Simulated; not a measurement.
# How long does HSE06 take for CuInS2?

The system is a crystal of composition CuInS2. A run at the HSE06 level (8 atoms, 4×4×4 k mesh) took 4.7 min, on 4 threads of an Intel Xeon Platinum 8259CL (Cascade Lake).

Cell: 8 atoms, space group I-42d, edges of 6.798 Å, angles of 132.1°, 132.1° and 70.1°, 21.21 Å³ per atom. Single points with forces and stress, computed with an electronic-structure code. Settings: no spin polarisation.

| Method | Basis | k mesh | Gap (eV) | Pressure (GPa) | Largest force (eV/Å) | Wall time | Hardware | Notes |
| --- | --- | --- | --- | --- | --- | --- | --- | --- |
| PBE | PAW, 420 eV | 6×6×6 | 0.05 | 2.1 | 0.143 | 17 s | 8 threads, Intel Xeon at 2.5 GHz (Skylake/Cascade Lake) | also bands on a path |
| r²SCAN | PAW, 500 eV | 6×6×6 | 0.36 | 0.0 | 0.000 | 21 s | 8 threads, Intel Xeon at 2.5 GHz (Skylake/Cascade Lake) | also bands on a path |
| HSE06 | PAW, 420 eV | 4×4×4 | 1.20 | 0.6 | 0.362 | 4.7 min | 4 threads, Intel Xeon Platinum 8259CL (Cascade Lake) | also bands on a path and fields on a grid |
| PBE0 | PAW, 420 eV | 4×4×4 | 1.83 | 0.4 | 0.384 | 1.8 min | 8 threads, Intel Xeon at 2.5 GHz (Skylake/Cascade Lake) |  |

No ratio to PBE is drawn for r²SCAN, HSE06 or PBE0, since the runs differ in hardware or settings.

Starting cell: 8 atoms, space group I-42d, edges of 6.864 Å, angles of 132.1°, 132.1° and 70.1°, 21.84 Å³ per atom. Relaxations of cell and atoms, computed with an electronic-structure code. Settings: no spin polarisation.

| Method | Basis | k mesh | Relaxed volume (Å³/atom) | Gap (eV) | Wall time | Hardware | Notes |
| --- | --- | --- | --- | --- | --- | --- | --- |
| PBE-D3(BJ) | PAW, 420 eV | 10×10×10 | 21.01 | none | 4.6 min | 2 threads, Arm Neoverse V1 |  |
| r²SCAN | PAW, 500 eV | 6×6×6 | 21.21 | 0.36 | 72 s | 8 threads, Intel Xeon at 2.5 GHz (Skylake/Cascade Lake) | also fields on a grid |

No cost ratio is given, since the runs differ in hardware and settings.

The HSE06 run was launched with `dft run input.yaml --threads 4 --pin off --max-ram 7372MiB --backend cpu --events-out ev --progress --plain --runs-dir out`.

Times are wall-clock times, each measured once on a shared host, where other jobs can slow it. The times of the program are those of a development build of December 2026. Gaps are read on the k mesh, which can miss the band edges. The results hold for the settings shown, and need not be converged.
